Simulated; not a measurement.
# Timings for SnSi2NH3: HF and r²SCAN

SnSi2NH3 (SMILES [NH+]1=[Si-][SiH]=[SnH]1) has 7 atoms, and is taken here as neutral and with spin multiplicity 1. A run at the r²SCAN-D4/def2-SVP level (91 basis functions) took 1.5 s, on 1 thread of an Intel Xeon 6975P-C (Granite Rapids).

Neighbour distances include: Sn–Si 2.58 Å, Sn–N 2.24 Å, Si–Si 2.34 Å, Si–N 1.69 Å. Single points, run with an electronic-structure code. Each one ran with 1 thread of an Intel Xeon 6975P-C (Granite Rapids).
- r²SCAN-D4 (def2-SVP, 91 functions; no search from other starts; core potential): 1.5 s; energy −849.54021 hartree, HOMO–LUMO gap 0.98 eV
- HF (STO-3G, 53 functions): 0.83 s; energy −6589.86938 hartree

No ratio is drawn from the two times, since the runs differ in settings.

The r²SCAN-D4/def2-SVP run was launched with `dft run input.yaml --threads 1 --pin off --max-ram 2610MiB --events-out events.jsonl --progress --plain --runs-dir runs`.

Each time is the wall time of a single run on a host shared with other jobs, which makes it rough. The times of the program are those of a development build of December 2026. Unless noted, its times include a search for a lower state from other starts. The results hold for the settings shown, and need not be converged.
